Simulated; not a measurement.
# The cost of calculations on CH7ClSi3

CH7ClSi3 (SMILES Cl[SiH]1[SiH2]C[SiH2]1) has 12 atoms, and is taken here as neutral and with spin multiplicity 1. A run at the CCSD(T)/def2-SVP level (121 basis functions) finished in 20 s, on 2 threads of an Intel Xeon at 2.5 GHz (Skylake/Cascade Lake).

Neighbour distances include: Si–Cl 2.09 Å, Si–Si 2.37 Å, Si–C 1.92 Å, Si–H 1.49 Å. Single points, run with an electronic-structure code. Each one ran with 2 threads of an Intel Xeon at 2.5 GHz (Skylake/Cascade Lake).
- PBE0 (def2-SVPD, 175 functions; also forces): 15 s; energy −1370.03848 hartree, HOMO–LUMO gap 6.15 eV, dipole 2.28 D
- MP2 (def2-TZVPP, 297 functions; 21 frozen orbitals): 25 s; energy −1369.06467 hartree, correlation energy −0.72377 hartree
- CCSD(T) (def2-SVP, 121 functions; 21 frozen orbitals): 20 s; energy −1368.48360 hartree, correlation energy −0.65432 hartree

No ratio to PBE0/def2-SVPD is drawn for MP2/def2-TZVPP or CCSD(T)/def2-SVP, since the runs differ in settings.

Another geometry was used too. Neighbour distances include: Si–Cl 2.05 Å, Si–Si 2.35 Å, Si–C 1.93 Å, Si–H 1.47 Å. Single point, computed with an electronic-structure code. Settings: def2-SVP (121 functions); no search from other starts. r²SCAN-D4 took 4.2 s on 2 threads of an Intel Xeon at 2.5 GHz (Skylake/Cascade Lake). Result: energy −1370.45007 hartree.

The CCSD(T)/def2-SVP run was launched with `dft run input.yaml --threads 2 --pin off --max-ram 4350MiB --events-out events.jsonl --progress --plain --runs-dir runs`.

Times are wall-clock times, each measured once on a shared host, where other jobs can slow it. The program was a development build of December 2026, and later builds may differ in speed. Unless noted, its times include a search for a lower state from other starts. Results belong to these settings; their convergence is not shown here.
